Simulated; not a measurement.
Timings for CH3AlClMg: HF and r²SCAN

CH3AlClMg (SMILES [Cl][Al]1[CH2][MgH-]1) has 7 atoms, and is taken here with a charge of −1 and with spin multiplicity 1. A run at the r²SCAN-D4/def2-SVPD level (116 basis functions) needed 2.1 s, on 2 threads of an Arm Neoverse V2.

Neighbour distances include: Al–Cl 2.21 Å, Mg–Al 2.57 Å, Al–C 1.96 Å, Mg–C 2.19 Å. Single points, run with an electronic-structure code. Each one ran with 2 threads of an Arm Neoverse V2.

Method     Basis                      Energy (hartree)  Wall time  Notes
r²SCAN-D4  def2-SVPD (116 functions)  −942.25858        2.1 s      no search from other starts
HF         STO-3G (35 functions)      −929.62400        0.10 s

No ratio is drawn from the two times, since the runs differ in settings.

The r²SCAN-D4/def2-SVPD run was launched with:
    dft run input.yaml --threads 2 --pin off --max-ram 4350MiB --events-out events.jsonl --progress --plain --runs-dir runs

Times are wall-clock times, each measured once on a shared host, where other jobs can slow it. The times of the program are those of a development build of December 2026. Unless noted, its times include a search for a lower state from other starts. The results hold for the settings shown, and need not be converged.
